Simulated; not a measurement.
Tl2TeCl6: results and run times by method

The system is a crystal of composition Tl2TeCl6. A relaxation of cell and atoms at the r²SCAN+rVV10 level (9 atoms, 6×6×6 k mesh) took 2.8 min, on 4 threads of an Arm Neoverse V1. Every run below took under five minutes.

Starting cell: 9 atoms, space group I4/mmm, edges of 11.083 Å, angles of 152.9°, 152.9° and 38.7°, 31.32 Å³ per atom. Relaxation of cell and atoms, computed with an electronic-structure code. Settings: plane waves to 500 eV with PAW; a 6×6×6 k mesh; no spin polarisation. r²SCAN+rVV10 took 2.8 min on 4 threads of an Arm Neoverse V1. Result: relaxed volume 29.73 Å³/atom, no gap.

Starting cell: 9 atoms, space group I4/mmm, edges of 10.583 Å, angles of 152°, 152° and 40°, 28.90 Å³ per atom. Relaxation of cell and atoms, run with an electronic-structure code. Settings: plane waves to 420 eV with PAW; a 6×6×6 k mesh; no spin polarisation. PBEsol took 58 s on 4 threads of an Arm Neoverse V1. Result: relaxed volume 31.32 Å³/atom, no gap.

The r²SCAN+rVV10 run was launched with:
    dft run input.yaml --threads 4 --pin off --max-ram 4608MiB --backend cpu --events-out ev --progress --plain --runs-dir out

Times are wall-clock times, each measured once on a host shared with other jobs, which makes it rough. The times of the program are those of a development build of December 2026. The results hold for the settings shown, and need not be converged.
